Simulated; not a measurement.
# What PBE and PBE-QIDH cost for Cu3Sn3

Cu3Sn3 has 6 atoms, and is taken here with a charge of +1 and with spin multiplicity 3, which need not be its ground state. A run at the PBE-QIDH/def2-SVP level (171 basis functions) finished in 24 s, on 4 threads of an Intel Xeon at 2.6 GHz, building on an earlier run. Every run below took under a minute.

Neighbour distances: Sn–Sn 2.99 Å, Cu–Sn 2.60 to 2.84 Å, Cu–Cu 2.48 Å. Single points, run with an electronic-structure code. Settings: def2-SVP (171 functions); unrestricted; no search from other starts; core potential. Each run used 4 threads of an Intel Xeon at 2.6 GHz.
- PBE-D4 (started from an earlier run): 8.5 s; energy −5562.97998 hartree
- PBE0-D4: 20 s; energy −5562.98389 hartree
- PBE-QIDH (39 frozen orbitals; started from an earlier run): 24 s; energy −5561.16623 hartree

No ratio to PBE-D4 is drawn for PBE0-D4 or PBE-QIDH, because of different settings or a start from an earlier run.

The PBE-QIDH run was launched with `dft run in.yaml --threads 4 --pin off --events-out ev --progress --plain --max-ram 4787MiB`.

Each time is the wall time of a single run on a shared host, where other jobs can slow it. The times of the program are those of a development build of December 2026. Results belong to these settings; their convergence is not shown here.
